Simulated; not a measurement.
Timings for ZnBSiNH4S: LDA, CCSD(T) and more

ZnBSiNH4S has 9 atoms, and is taken here as neutral and with spin multiplicity 1. A run at the CCSD(T)/def2-TZVPP level (266 basis functions) finished in 3.7 min, on 4 threads of an Arm Neoverse V2. Every run below took under five minutes.

Neighbour distances include: Zn–S 2.20 Å, Zn–Si 2.58 Å, Zn–N 1.89 Å, Si–S 2.17 Å. Single points, computed with an electronic-structure code. Each run used 4 threads of an Arm Neoverse V2.

Method     Basis                       Energy (hartree)  Correlation energy (hartree)  HOMO–LUMO gap (eV)  Dipole (D)  Wall time  Notes
LDA        def2-TZVPP (266 functions)  −2543.05274       –                             2.03                –           1.9 s
BLYP-D4    def2-TZVPP (266 functions)  −2549.28371       –                             1.96                –           3.1 s
B97M-V     def2-TZVPP (266 functions)  −2548.68811       –                             2.32                –           12 s
r²SCAN-D4  def2-TZVPP (266 functions)  −2549.10456       –                             2.47                3.06        7.0 s      also forces
BHLYP-D4   def2-TZVPP (266 functions)  −2549.14151       –                             5.56                –           5.5 s
HSE06-D4   def2-TZVPP (266 functions)  −2548.59228       –                             3.17                –           5.5 s
PBE0-D4    def2-TZVPP (266 functions)  −2548.61255       –                             3.92                –           6.0 s
PBE-QIDH   def2-TZVPP (266 functions)  −2548.17770       –                             –                   –           9.0 s      21 frozen orbitals
MP2        def2-QZVPP (474 functions)  −2547.10808       −1.18013                      –                   –           34 s       21 frozen orbitals
RPA@PBE    def2-TZVPP (266 functions)  −2547.41617       −1.65152                      –                   –           7.0 s      21 frozen orbitals
CCSD(T)    def2-TZVPP (266 functions)  −2546.99727       −1.13572                      –                   –           3.7 min    21 frozen orbitals

At the same numerical settings on the same kind of machine, PBE-QIDH/def2-TZVPP took about 4.8 times as long as LDA/def2-TZVPP, RPA@PBE/def2-TZVPP about 3.8 times and CCSD(T)/def2-TZVPP about 120 times. No ratio to LDA/def2-TZVPP is drawn for r²SCAN-D4/def2-TZVPP or MP2/def2-QZVPP, since the runs differ in settings.

The CCSD(T)/def2-TZVPP run was launched with:
    dft run in.yaml --threads 4 --pin off --events-out ev --progress --plain --max-ram 10444MiB

Times are wall-clock times, each measured once on a shared host, where other jobs can slow it. The program was a development build of December 2026, and later builds may differ in speed. Unless noted, its times include a search for a lower state from other starts. Results belong to these settings; their convergence is not shown here.
